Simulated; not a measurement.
C8H21NSn: results and run times by method

C8H21NSn has 31 atoms, and is taken here as neutral and with spin multiplicity 1. A run at the MP2/def2-SVP level (257 basis functions) finished in 11 s, on 4 threads of an Arm Neoverse V2, building on an earlier run. Every run below took under a minute.

Neighbour distances include: Sn–N 2.07 Å, Sn–C 2.17 to 2.19 Å, C–N 1.45 Å, C–C 1.53 Å. Single points, computed with an electronic-structure code. Settings: no search from other starts. Each one ran with 4 threads of an Arm Neoverse V2.

Method      Basis                      Energy (hartree)  Correlation energy (hartree)  HOMO–LUMO gap (eV)  Dipole (D)  Wall time  Notes
PBE-D4      def2-TZVP (455 functions)  −586.17234        –                             4.29                –           12 s       core potential; started from an earlier run
r²SCAN-D4   def2-TZVP (455 functions)  −586.52980        –                             4.95                0.85        26 s       core potential; started from an earlier run; also forces
HF          STO-3G (93 functions)      −6328.59853       –                             17.19               –           1.2 s
B3LYP-D4    def2-TZVP (455 functions)  −586.81244        –                             5.92                –           25 s       core potential; started from an earlier run
PBE0-D4     def2-TZVP (455 functions)  −586.24528        –                             6.44                –           26 s       core potential; started from an earlier run
r²SCAN0-D4  def2-TZVP (455 functions)  −586.47179        –                             6.89                –           34 s       core potential; started from an earlier run
MP2         def2-SVP (257 functions)   −584.13127        −1.45791                      –                   –           11 s       13 frozen orbitals; core potential; started from an earlier run

No ratio to PBE-D4/def2-TZVP is drawn for the higher levels, because of different settings or a start from an earlier run.

The MP2/def2-SVP run was launched with:
    dft run in.yaml --threads 4 --pin off --events-out ev --progress --plain --max-ram 6963MiB

Each time is the wall time of a single run on a shared host, where other jobs can slow it. The program was a development build of December 2026, and later builds may differ in speed. The results hold for the settings shown, and need not be converged.
